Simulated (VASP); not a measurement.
# How long does r²SCAN take for RuFe2O4?

The system is a crystal of composition RuFe2O4. A run at the r²SCAN level (14 atoms, 7×7×7 k mesh) took 16 min in VASP, with 1 MPI rank on an AMD EPYC 7R43 (Zen 3).

Cell: 14 atoms, space group Fd-3m, edges of 5.806 Å, angles of 60°, 9.88 Å³ per atom. Single point with populations, computed with VASP 6.6.1. Settings: plane waves to 600 eV with PAW (Fe, O, Ru_pv); a 5×5×5 k mesh; spin-polarised. PBE+U (U = 5 eV on Fe) took 4.6 min with 4 MPI ranks on an Intel Xeon Platinum 8488C (Sapphire Rapids). Result: gap 0.15 eV, pressure 41.6 GPa.

Another cell: 14 atoms, space group Fd-3m, edges of 5.646 Å, angles of 60°, 9.09 Å³ per atom. Single point with forces and stress, computed with VASP 6.6.1. Settings: plane waves to 520 eV with PAW (Fe, O, Ru_pv); a 7×7×7 k mesh; no spin polarisation. r²SCAN took 16 min with 1 MPI rank on an AMD EPYC 7R43 (Zen 3). Result: gap 0.20 eV, pressure 64.7 GPa, largest force 12.648 eV/Å.

The forces show that the atoms are well away from equilibrium. The time of r²SCAN includes a first step with PBE, which took 4.5 min. A busy host probably lengthened the run of r²SCAN.

Each step of the r²SCAN run was launched with `mpirun -np 1 vasp_std > vasp.out`.

Times are wall-clock times, each measured once on a shared host, where other jobs can slow it. Gaps are read on the k mesh, which can miss the band edges. Results belong to these settings; their convergence is not shown here.
